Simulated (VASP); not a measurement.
# Timings for SrSi23HO48: PBE and r²SCAN

The system is a supercell of composition SrSi23HO48 with a charge of +1 per cell. A run at the r²SCAN level (73 atoms, 1×1×1 k mesh) took 27 min in VASP, on one NVIDIA H100 GPU and 4 MPI ranks on an AMD EPYC 7R13 (Zen 3).

Cell: 73 atoms, edges of 10.042, 10.042 and 11.019 Å, angles of 90°, 90° and 120°, 13.18 Å³ per atom. Single points with forces, stress and populations, computed with VASP 6.6.1. Settings: a 1×1×1 k mesh; spin-polarised; total moment held.

| Method | Basis | Largest force (eV/Å) | Net moment (μB) | Wall time | Hardware |
| --- | --- | --- | --- | --- | --- |
| PBE | PAW (H, O, Si, Sr_sv), 520 eV | 0.097 | 2.00 | 14 min | 1 MPI rank, AMD EPYC (Zen 5) |
| r²SCAN | PAW (H, O, Si, Sr_sv), 580 eV | 0.669 | 2.00 | 27 min | 1 × NVIDIA H100 + 4 MPI ranks, AMD EPYC 7R13 (Zen 3) |

No ratio is drawn from the two times, since the runs differ in hardware and settings. The time of r²SCAN includes a first step with PBE, which took 12 min. A busy host probably lengthened the run of r²SCAN.

Each step of the r²SCAN run was launched with `mpirun -np 4 vasp_gam > vasp.out`.

Times are wall-clock times, each measured once on a host shared with other jobs, which makes it rough. Other jobs may have used the GPU too. The 1×1×1 mesh is coarse, and a denser one would cost more. Results belong to these settings; their convergence is not shown here.
